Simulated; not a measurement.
# The cost of calculations on GaH2OCl

GaH2OCl has 5 atoms, and is taken here as neutral and with spin multiplicity 1. A geometry optimisation at the B3LYP-D4/def2-SVP level (74 basis functions) needed 43 s, on 1 thread of an AMD EPYC 7R43 (Zen 3). Every run below took under a minute.

Neighbour distances at the start: Ga–Cl 2.25 Å, O–H 0.98 Å. No bond of normal length joins GaCl and H2O, which come within 2.78 Å. Geometry optimisation, run with an electronic-structure code. Settings: def2-SVP (74 functions). B3LYP-D4 took 43 s on 1 thread of an AMD EPYC 7R43 (Zen 3). Result: energy −2461.17813 hartree, dipole 3.11 D.

Neighbour distances at the start: Ga–Cl 2.28 Å, O–H 0.99 to 1.00 Å. No bond of normal length joins GaCl and H2O, which come within 2.47 Å. Geometry optimisation, run with an electronic-structure code. Settings: def2-SVP (74 functions). PBE-D4 took 16 s on 1 thread of an Arm Neoverse V1. Result: energy −2460.54869 hartree, dipole 2.82 D.

The B3LYP-D4 run was launched with `dft run input.yaml --threads 1 --pin off --max-ram 2048MiB --backend cpu --events-out ev --progress --plain --runs-dir out`.

Each time is the wall time of a single run on a shared host, where other jobs can slow it. The program was a development build of December 2026, and later builds may differ in speed. Unless noted, its times include a search for a lower state from other starts. The results hold for the settings shown, and need not be converged.
